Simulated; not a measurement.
# The cost of calculations on Ti2H2O5

Ti2H2O5 has 9 atoms, and is taken here with a charge of +1 and with spin multiplicity 2. A run at the CCSD(T)/def2-SVP level (142 basis functions) finished in 4.4 min, on 4 threads of an Arm Neoverse V2, building on an earlier run.

Neighbour distances: Ti–Ti 2.41 Å, Ti–O 1.74 to 2.03 Å, O–H 0.97 Å. Single points, computed with an electronic-structure code. Settings: unrestricted; no search from other starts. Hardware for each run: 4 threads of an Arm Neoverse V2.

| Method | Basis | Energy (hartree) | Correlation energy (hartree) | Wall time | Notes |
| --- | --- | --- | --- | --- | --- |
| PBE-D4 | def2-TZVP (257 functions) | −2075.64719 | – | 9.0 s | started from an earlier run |
| PBE0-D4 | def2-TZVP (257 functions) | −2075.60431 | – | 19 s |  |
| r²SCANh-D4 | def2-TZVP (257 functions) | −2076.14117 | – | 26 s | started from an earlier run |
| CCSD(T) | def2-SVP (142 functions) | −2073.29730 | −1.61965 | 4.4 min | 15 frozen orbitals; started from an earlier run |

No ratio to PBE-D4/def2-TZVP is drawn for PBE0-D4/def2-TZVP, r²SCANh-D4/def2-TZVP or CCSD(T)/def2-SVP, because of different settings or a start from an earlier run. ⟨S²⟩ of the unrestricted determinant reaches 1.96, against 0.75 for a pure spin state. The T1 diagnostic reaches 0.083, so coupled cluster is less dependable here than usual.

The CCSD(T)/def2-SVP run was launched with `dft run in.yaml --threads 4 --pin off --events-out ev --progress --plain --max-ram 4787MiB`.

Times are wall-clock times, each measured once on a shared host, where other jobs can slow it. The times of the program are those of a development build of December 2026. Results belong to these settings; their convergence is not shown here.
